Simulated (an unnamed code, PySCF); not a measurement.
What r²SCAN and CCSD(T) cost for C2H10FNSi2

C2H10FNSi2 (SMILES CC([SiH3])N[SiH2]F) has 16 atoms, and is taken here as neutral and with spin multiplicity 1. A run at the CCSD(T)/def2-SVP level (142 basis functions) needed 17 s in the unnamed code, on 4 threads of an Arm Neoverse V2.

Neighbour distances include: Si–F 1.65 Å, Si–N 1.72 Å, Si–C 1.92 Å, C–N 1.47 Å. Single points, run with the unnamed code. Each one ran with 4 threads of an Arm Neoverse V2.

Method   Basis                       Energy (hartree)  Correlation energy (hartree)  Wall time  Notes
MP2      def2-TZVPP (348 functions)  −814.57994        −1.06713                      6.6 s      14 frozen orbitals
CCSD(T)  def2-SVP (142 functions)    −813.96451        −0.94185                      17 s       14 frozen orbitals

No cost ratio is given, since the runs differ in settings.

Another geometry was used too. Neighbour distances include: Si–F 1.61 Å, Si–N 1.70 Å, Si–C 1.92 Å, C–N 1.45 Å. NMR calculation with field gradients, run with PySCF 2.14.0 (with in-house routines). Settings: pcSseg-1 (166 functions); density fitting; PBE0. Result: mean C shielding 157.8 ppm, mean H shielding 28.86 ppm, HOMO–LUMO gap 6.86 eV.

Neighbour distances include: Si–F 1.61 Å, Si–N 1.70 Å, Si–C 1.92 Å, C–N 1.45 Å. Single point, run with the unnamed code. Settings: def2-SVP (142 functions); no search from other starts. r²SCAN-D4 took 1.6 s on 4 threads of an Arm Neoverse V2. Result: energy −815.33037 hartree.

The CCSD(T)/def2-SVP run was launched with:
    dft run input.yaml --threads 4 --pin off --max-ram 7830MiB --events-out events.jsonl --progress --plain --runs-dir runs

Times are wall-clock times, each measured once on a shared host, where other jobs can slow it. The times of the unnamed code are those of a development build of December 2026. Unless noted, its times include a search for a lower state from other starts. Results belong to these settings; their convergence is not shown here.
